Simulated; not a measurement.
# What r²SCAN and CCSD(T) cost for ZnAlSiH2

ZnAlSiH2 (SMILES [SiH][AlH][Zn]) has 5 atoms, and is taken here as neutral and with spin multiplicity 2. A run at the CCSD(T)/def2-SVP level (77 basis functions) took 59 s, on 1 thread of an AMD EPYC 7R43 (Zen 3).

Neighbour distances: Zn–Al 2.72 Å, Al–Si 2.39 Å, Si–H 1.55 Å, Al–H 1.61 Å. Single points, computed with an electronic-structure code. Settings: unrestricted. Each one ran with 1 thread of an AMD EPYC 7R43 (Zen 3).

| Method | Basis | Energy (hartree) | Correlation energy (hartree) | Wall time | Notes |
| --- | --- | --- | --- | --- | --- |
| MP2 | def2-TZVPP (176 functions) | −2310.72896 | −0.98683 | 3.2 min | 15 frozen orbitals |
| CCSD(T) | def2-SVP (77 functions) | −2309.84289 | −0.53210 | 59 s | 15 frozen orbitals |

No ratio is drawn from the two times, since the runs differ in settings. ⟨S²⟩ of the unrestricted determinant reaches 1.35, against 0.75 for a pure spin state. The T1 diagnostic reaches 0.057, so coupled cluster is less dependable here than usual.

Another geometry was used too. Neighbour distances: Zn–Al 2.63 Å, Al–Si 2.33 Å, Si–H 1.56 Å, Al–H 1.70 Å. Single point, run with an electronic-structure code. Settings: def2-SVP (77 functions); unrestricted; no search from other starts. r²SCAN-D4 took 6.9 s on 1 thread of an AMD EPYC 7R43 (Zen 3). Result: energy −2311.91598 hartree.

The CCSD(T)/def2-SVP run was launched with `dft run input.yaml --threads 1 --pin off --max-ram 2610MiB --events-out events.jsonl --progress --plain --runs-dir runs`.

Each time is the wall time of a single run on a host shared with other jobs, which makes it rough. The program was a development build of December 2026, and later builds may differ in speed. Unless noted, its times include a search for a lower state from other starts. The results hold for the settings shown, and need not be converged.
